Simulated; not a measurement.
# C4H4BrNS: results and run times by method

C4H4BrNS (SMILES Nc1cscc1Br) has 11 atoms, and is taken here as neutral and with spin multiplicity 1. A run at the CCSD(T)/def2-SVP level (140 basis functions) finished in 72 s, on 2 threads of an Arm Neoverse V1.

Neighbour distances include: C–Br 1.88 Å, C–S 1.71 to 1.72 Å, C–N 1.38 Å, C–C 1.37 to 1.44 Å. Single points, computed with an electronic-structure code. Each one ran with 2 threads of an Arm Neoverse V1.
- MP2 (def2-TZVPP, 301 functions; 19 frozen orbitals): 22 s; energy −3179.55775 hartree, correlation energy −1.29645 hartree
- CCSD(T) (def2-SVP, 140 functions; 19 frozen orbitals): 72 s; energy −3178.69738 hartree, correlation energy −1.12918 hartree

No ratio is drawn from the two times, since the runs differ in settings.

Another geometry was used too. Neighbour distances include: C–Br 1.89 Å, C–S 1.71 to 1.73 Å, C–N 1.37 Å, C–C 1.36 to 1.43 Å. Single point, run with an electronic-structure code. Settings: def2-SVP (140 functions); no search from other starts. r²SCAN-D4 took 4.8 s on 2 threads of an Arm Neoverse V1. Result: energy −3181.17980 hartree, HOMO–LUMO gap 4.00 eV.

The CCSD(T)/def2-SVP run was launched with `dft run input.yaml --threads 2 --pin off --max-ram 5220MiB --events-out events.jsonl --progress --plain --runs-dir runs`.

Each time is the wall time of a single run on a host shared with other jobs, which makes it rough. The times of the program are those of a development build of December 2026. Unless noted, its times include a search for a lower state from other starts. The results hold for the settings shown, and need not be converged.
